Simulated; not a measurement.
# What HF and CCSD(T) cost for GaAlNH

GaAlNH has 4 atoms, and is taken here with a charge of +1 and with spin multiplicity 2. A run at the CCSD(T)/cc-pVDZ level (64 basis functions) finished in 64 s, on 1 thread of an Arm Neoverse N1. Every run below took under five minutes.

Neighbour distances: Ga–Al 2.50 Å, Ga–N 1.75 Å, N–H 1.02 Å. Single points, computed with an electronic-structure code. Settings: cc-pVDZ (64 functions). Each one ran with 1 thread of an Arm Neoverse N1.

| Method | Energy (hartree) | Correlation energy (hartree) | Wall time | Notes |
| --- | --- | --- | --- | --- |
| HF | −2219.87152 | – | 37 s | unrestricted |
| CCSD(T) | −2220.12486 | −0.25932 | 64 s | 20 frozen orbitals; restricted open-shell |

No cost ratio is given, since the runs differ in settings. ⟨S²⟩ of the unrestricted determinant reaches 1.13, against 0.75 for a pure spin state.

The CCSD(T) run was launched with `dft run in.yaml --threads 1 --pin off --events-out ev --progress --plain --max-ram 2393MiB`.

Each time is the wall time of a single run on a shared host, where other jobs can slow it. The times of the program are those of a development build of December 2026. Unless noted, its times include a search for a lower state from other starts. Results belong to these settings; their convergence is not shown here.
